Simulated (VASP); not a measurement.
# Timings for ErSF: PBE, r²SCAN and more

The system is a crystal of composition ErSF. A run at the r²SCAN level (6 atoms, 5×5×3 k mesh) needed 52 min in VASP, with 1 MPI rank on an Intel Xeon.

Cell: 6 atoms, space group P4/nmm, edges of 3.746, 3.746 and 6.813 Å, angles of 90°, 15.94 Å³ per atom. Single points with forces and stress, run with VASP 6.6.1.

| Method | Basis | k mesh | Gap (eV) | Pressure (GPa) | Largest force (eV/Å) | Net moment (μB) | Wall time | Hardware | Notes |
| --- | --- | --- | --- | --- | --- | --- | --- | --- | --- |
| PBE+U | PAW (Er, F, S), 600 eV | 5×5×3 | 0.87 | 1.6 | 0.084 | 0.00 | 19 min | 1 MPI rank, Intel Xeon Platinum 8375C (Ice Lake) | U = 4 eV on Er; spin-polarised; also populations |
| PBEsol+U | PAW (Er, F, S), 600 eV | 5×5×3 | none | −1.3 | 0.567 | – | 5.2 min | 1 MPI rank, Intel Xeon | U = 4 eV on Er; no spin polarisation |
| r²SCAN | PAW (Er, F, S), 800 eV | 5×5×3 | none | 0.2 | 0.275 | 6.00 | 52 min | 1 MPI rank, Intel Xeon | spin-polarised; also populations |
| r²SCAN | PAW (Er, F, S), 800 eV | 6×6×3 | – | 2.3 | 0.743 | 3.33 | 37 min | 1 MPI rank, Intel Xeon | spin-polarised; total moment held; also populations |

No ratio to PBE+U is drawn for r²SCAN (5×5×3 mesh) or r²SCAN (6×6×3 mesh), since the runs differ in hardware and settings. The times of r²SCAN (5×5×3 mesh) and r²SCAN (6×6×3 mesh) include a first step with PBE, which took 33 min and 24 min.

Each step of the r²SCAN (5×5×3 mesh) run was launched with `mpirun -np 1 vasp_std > vasp.out`.

Each time is the wall time of a single run on a shared host, where other jobs can slow it. Gaps are read on the k mesh, which can miss the band edges. Some runs may not have reached the lowest state. Results belong to these settings; their convergence is not shown here.
